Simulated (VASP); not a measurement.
# The cost of calculations on Mg

The system is a periodic cell of composition Mg. A run at the r²SCAN level (1 atom, 1×1×1 k mesh) finished in 17 min in VASP, with 1 MPI rank on an AMD EPYC (Zen 3).

Cell: 1 atom, edges of 15.000, 15.500 and 16.000 Å, angles of 90°. Single points, run with VASP 6.6.1. Settings: a 1×1×1 k mesh; no spin polarisation; symmetry off.
- PBE (plane waves to 520 eV with PAW (Mg); also fields on a grid): 76 s with 1 MPI rank on an AMD EPYC (Zen 5); gap 3.38 eV
- PBEsol (plane waves to 520 eV with PAW (Mg); also fields on a grid): 4.1 min with 1 MPI rank on an Intel Xeon Platinum 8259CL (Cascade Lake); gap 3.37 eV
- r²SCAN (plane waves to 580 eV with PAW (Mg)): 17 min with 1 MPI rank on an AMD EPYC (Zen 3); gap 3.65 eV

No ratio to PBE is drawn for r²SCAN, since the runs differ in hardware and settings. The time of r²SCAN includes a first step with PBE, which took 1.8 min.

Each step of the r²SCAN run was launched with `mpirun -np 1 vasp_gam > vasp.out`.

Times are wall-clock times, each measured once on a shared host, where other jobs can slow it. Gaps lie between the cell's highest filled and lowest empty level on the k mesh. The results hold for the settings shown, and need not be converged.
